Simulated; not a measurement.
The cost of calculations on Ca3Eu

The system is a crystal of composition Ca3Eu. A run at the r²SCAN level (8 atoms, 3×3×4 k mesh) took 31 s, on 8 threads of an Arm Neoverse V1.

Cell: 8 atoms, space group P6_3/mmc, edges of 7.951, 7.951 and 6.552 Å, angles of 90°, 90° and 120°, 44.84 Å³ per atom. Single points with forces, stress and populations, computed with an electronic-structure code. Settings: a 3×3×4 k mesh; spin-polarised.

Method  Basis        Gap (eV)  Pressure (GPa)  Largest force (eV/Å)  Net moment (μB)  Wall time  Hardware
PBE     PAW, 420 eV  none      −0.8            0.021                 16.22            7.6 s      8 threads, Arm Neoverse V2
PBEsol  PAW, 420 eV  none      −1.5            0.038                 16.28            9.7 s      8 threads, Arm Neoverse V2
r²SCAN  PAW, 500 eV  none      −0.3            0.036                 16.74            31 s       8 threads, Arm Neoverse V1

No ratio to PBE is drawn for r²SCAN, since the runs differ in hardware and settings.

The r²SCAN run was launched with:
    dft run input.yaml --threads 8 --pin off --max-ram 14336MiB --backend cpu --events-out ev --progress --plain --runs-dir out

Each time is the wall time of a single run on a host shared with other jobs, which makes it rough. The program was a development build of December 2026, and later builds may differ in speed. Some runs may not have reached the lowest state. The results hold for the settings shown, and need not be converged.
